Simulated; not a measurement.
# Timings for HfGe: PBE, CCSDTQ and more

HfGe has 2 atoms, and is taken here with a charge of +1 and with spin multiplicity 6, which need not be its ground state. A run at the CCSDTQ/def2-SVP level (64 basis functions) finished in 35 s, on one NVIDIA H100 GPU and 2 threads of an AMD EPYC 7R13 (Zen 3). Every run below took under a minute.

Neighbour distances: Hf–Ge 2.57 Å. The geometry need not be a minimum. Single points, run with an electronic-structure code. Settings: core potential.

| Method | Basis | Energy (hartree) | Correlation energy (hartree) | Wall time | Hardware | Notes |
| --- | --- | --- | --- | --- | --- | --- |
| PBE | def2-SVP (64 functions) | −2124.04697 | – | 10 s | 1 thread, AMD EPYC 7R13 (Zen 3) | unrestricted |
| r²SCAN | def2-SVP (64 functions) | −2124.35959 | – | 23 s | 1 thread, AMD EPYC 7R13 (Zen 3) | unrestricted |
| HF | def2-SVP (64 functions) | −2122.24899 | – | 3.1 s | 1 thread, AMD EPYC 7R13 (Zen 3) | unrestricted |
| B3LYP | def2-SVP (64 functions) | −2124.39365 | – | 4.0 s | 1 thread, AMD EPYC 7R13 (Zen 3) | unrestricted |
| PBE0 | def2-SVP (64 functions) | −2124.06512 | – | 3.8 s | 1 thread, AMD EPYC 7R13 (Zen 3) | unrestricted |
| ωB97M-V | def2-SVP (64 functions) | −2124.13445 | – | 19 s | 1 thread, AMD EPYC 7R13 (Zen 3) | unrestricted |
| B2PLYP | def2-SVP (64 functions) | −2123.74353 | – | 6.5 s | 1 thread, AMD EPYC 7R13 (Zen 3) | 18 frozen orbitals; unrestricted |
| RPA@PBE | def2-SVP (64 functions) | −2122.41432 | −0.19752 | 17 s | 1 thread, AMD EPYC 7R13 (Zen 3) | 18 frozen orbitals; unrestricted |
| SC-NEVPT2(7,7) | def2-TZVPP (104 functions) | −2122.61304 | – | 16 s | 1 × NVIDIA H100 + 2 threads, AMD EPYC 7R13 (Zen 3) | frozen core; restricted open-shell |
| CCSD(T) | def2-SVP (64 functions) | −2122.34997 | −0.10098 | 28 s | 1 thread, AMD EPYC 7R13 (Zen 3) | 18 frozen orbitals; unrestricted |
| CCSD(T) | def2-TZVPP (104 functions) | −2122.64634 | −0.11764 | 27 s | 1 × NVIDIA H100 + 2 threads, AMD EPYC 7R13 (Zen 3) | 18 frozen orbitals; unrestricted; also forces |
| CCSDT(Q) | def2-SVP (64 functions) | −2122.35148 | −0.10249 | 55 s | 1 thread, AMD EPYC 7R13 (Zen 3) | 18 frozen orbitals; unrestricted |
| CCSDTQ | def2-SVP (64 functions) | −2122.34856 | −0.10403 | 35 s | 1 × NVIDIA H100 + 2 threads, AMD EPYC 7R13 (Zen 3) | 18 frozen orbitals; restricted open-shell |

No ratio to PBE/def2-SVP is drawn for the higher levels, because of different hardware or settings or searches for a lower state. CCSDT(Q)/def2-SVP lies 1.51 millihartree below CCSD(T)/def2-SVP.

The CCSDTQ/def2-SVP run was launched with `dft run in.yaml --threads 2 --pin off --events-out ev --progress --plain --max-ram 49920MiB --backend cuda --devices 0, --max-vram 37GiB`.

Each time is the wall time of a single run on a shared host, where other jobs can slow it. Other jobs may have used the GPU too. The times of the program are those of a development build of December 2026. Unless noted, its times include a search for a lower state from other starts. Results belong to these settings; their convergence is not shown here.
